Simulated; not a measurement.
# How long does CCSD(T) take for C3NaSe?

C3NaSe has 5 atoms, and is taken here as neutral and with spin multiplicity 2. A run at the CCSD(T)/def2-SVP level (89 basis functions) finished in 26 s, on 2 threads of an Arm Neoverse V2. Every run below took under a minute.

Neighbour distances: Na–Se 3.03 Å, C–Se 1.76 Å, Na–C 2.44 to 2.76 Å, C–C 1.28 to 1.33 Å. Single points, run with an electronic-structure code. Settings: unrestricted. Hardware for each run: 2 threads of an Arm Neoverse V2.
- PBE0 (def2-TZVPD, 203 functions; also forces): 18 s; energy −2677.54978 hartree, dipole 6.55 D
- MP2 (def2-TZVPP, 173 functions; 13 frozen orbitals): 27 s; energy −2676.05533 hartree, correlation energy −0.82693 hartree
- CCSD(T) (def2-SVP, 89 functions; 13 frozen orbitals): 26 s; energy −2675.36101 hartree, correlation energy −0.61976 hartree

No ratio to PBE0/def2-TZVPD is drawn for MP2/def2-TZVPP or CCSD(T)/def2-SVP, since the runs differ in settings. ⟨S²⟩ of the unrestricted determinant reaches 1.25, against 0.75 for a pure spin state.

The CCSD(T)/def2-SVP run was launched with `dft run input.yaml --threads 2 --pin off --max-ram 4350MiB --events-out events.jsonl --progress --plain --runs-dir runs`.

Times are wall-clock times, each measured once on a shared host, where other jobs can slow it. The times of the program are those of a development build of December 2026. Unless noted, its times include a search for a lower state from other starts. Results belong to these settings; their convergence is not shown here.
